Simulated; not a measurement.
# GeSiH3ClF: results and run times by method

GeSiH3ClF has 7 atoms, and is taken here with a charge of +1 and with spin multiplicity 1. A run at the CCSD(T)/def2-SVP level (97 basis functions) finished in 25 s, on 1 thread of an AMD EPYC (Zen 3). Every run below took under a minute.

Neighbour distances: Ge–Cl 2.12 Å, Ge–F 2.09 Å, Si–F 1.76 Å, Si–H 1.48 Å. Single points, computed with an electronic-structure code. Each run used 1 thread of an AMD EPYC (Zen 3).

| Method | Basis | Energy (hartree) | Correlation energy (hartree) | HOMO–LUMO gap (eV) | Wall time | Notes |
| --- | --- | --- | --- | --- | --- | --- |
| PBE0 | def2-TZVPD (210 functions) | −2927.58783 | – | 6.08 | 35 s | also forces |
| MP2 | def2-TZVPP (205 functions) | −2925.67073 | −0.77208 | – | 19 s | 20 frozen orbitals |
| CCSD(T) | def2-SVP (97 functions) | −2924.90914 | −0.66443 | – | 25 s | 20 frozen orbitals |

No ratio to PBE0/def2-TZVPD is drawn for MP2/def2-TZVPP or CCSD(T)/def2-SVP, since the runs differ in settings.

The CCSD(T)/def2-SVP run was launched with `dft run input.yaml --threads 1 --pin off --max-ram 2610MiB --events-out events.jsonl --progress --plain --runs-dir runs`.

Times are wall-clock times, each measured once on a shared host, where other jobs can slow it. The times of the program are those of a development build of December 2026. Unless noted, its times include a search for a lower state from other starts. The results hold for the settings shown, and need not be converged.
